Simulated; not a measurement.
# What PBE0 and CCSD(T) cost for Sn2SiH2Cl

Sn2SiH2Cl has 6 atoms, and is taken here with a charge of −1 and with spin multiplicity 1. A run at the CCSD(T)/def2-SVPD level (131 basis functions) needed 18 s, on 2 threads of an Intel Xeon 6975P-C (Granite Rapids).

Neighbour distances include: Sn–Sn 3.30 Å, Sn–Cl 2.57 Å, Sn–Si 2.48 to 2.61 Å, Sn–H 1.95 to 2.06 Å. Single points, computed with an electronic-structure code. Settings: core potential. Each run used 2 threads of an Intel Xeon 6975P-C (Granite Rapids).

| Method | Basis | Energy (hartree) | Correlation energy (hartree) | HOMO–LUMO gap (eV) | Wall time | Notes |
| --- | --- | --- | --- | --- | --- | --- |
| PBE0 | def2-TZVPD (219 functions) | −1179.38587 | – | 3.03 | 7.8 s | also forces |
| MP2 | def2-TZVPPD (245 functions) | −1177.37048 | −0.97102 | – | 9.6 s | 18 frozen orbitals |
| CCSD(T) | def2-SVPD (131 functions) | −1176.68668 | −0.54645 | – | 18 s | 18 frozen orbitals |

No ratio to PBE0/def2-TZVPD is drawn for MP2/def2-TZVPPD or CCSD(T)/def2-SVPD, since the runs differ in settings.

The CCSD(T)/def2-SVPD run was launched with `dft run input.yaml --threads 2 --pin off --max-ram 4350MiB --events-out events.jsonl --progress --plain --runs-dir runs`.

Times are wall-clock times, each measured once on a shared host, where other jobs can slow it. The program was a development build of December 2026, and later builds may differ in speed. Unless noted, its times include a search for a lower state from other starts. The results hold for the settings shown, and need not be converged.
